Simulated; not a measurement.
# What PBE and PBE0 cost for C24H66O20Sn12

C24H66O20Sn12 has 122 atoms, and is taken here with a charge of +1 and with spin multiplicity 2. A run at the PBE0-D4/def2-SVP level (1258 basis functions) finished in 29 s, on one NVIDIA H100 GPU and 11 threads of an AMD EPYC 7R13 (Zen 3). Every run below took under a minute.

Neighbour distances include: Sn–Sn 3.26 to 3.39 Å, Sn–O 2.06 to 2.16 Å, Sn–C 2.14 to 2.15 Å, C–C 1.52 Å. Single points, computed with an electronic-structure code. Settings: def2-SVP (1258 functions); unrestricted; no search from other starts; density fitting; core potential. Each run used one NVIDIA H100 GPU and 11 threads of an AMD EPYC 7R13 (Zen 3).

| Method | Energy (hartree) | Wall time | Notes |
| --- | --- | --- | --- |
| PBE-D4 | −5026.56347 | 15 s | started from an earlier run |
| PBE0-D4 | −5026.80841 | 29 s |  |
| r²SCANh-D4 | −5028.79379 | 32 s | started from an earlier run |

No ratio to PBE-D4 is drawn for PBE0-D4 or r²SCANh-D4, because of different settings or a start from an earlier run.

The PBE0-D4 run was launched with `dft run in.yaml --threads 11 --pin off --events-out ev --progress --plain --max-ram 174080MiB --backend cuda --devices 0, --max-vram 75GiB`.

Each time is the wall time of a single run on a host shared with other jobs, which makes it rough. The program was a development build of December 2026, and later builds may differ in speed. The results hold for the settings shown, and need not be converged.
